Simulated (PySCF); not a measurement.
# The cost of calculations on C5H8O

C5H8O (SMILES C=CC=COC) has 14 atoms, and is taken here as neutral and with spin multiplicity 1. An NMR calculation at the PBE0/pcSseg-1 level (142 basis functions) took 13 s in PySCF, on 1 thread of an Arm Neoverse V1. Every run below took under five minutes.

Neighbour distances: C–O 1.35 to 1.41 Å, C–C 1.33 to 1.44 Å, C–H 1.08 to 1.09 Å. NMR calculations, run with PySCF 2.14.0 (with in-house routines). Settings: density fitting. Each run used 1 thread of an Arm Neoverse V1.

| Method | Basis | Mean C shielding (ppm) | Mean H shielding (ppm) | HOMO–LUMO gap (eV) | Wall time | Notes |
| --- | --- | --- | --- | --- | --- | --- |
| PBE | Sadlej pVTZ (216 functions) | 78.9 | 26.69 | 3.81 | 76 s |  |
| PBE0 | pcSseg-1 (142 functions) | 69.9 | 26.69 | 5.82 | 13 s | also field gradients |

No ratio is drawn from the two times, since the runs differ in settings.

Times are wall-clock times, each measured once on a shared host, where other jobs can slow it. The results hold for the settings shown, and need not be converged.
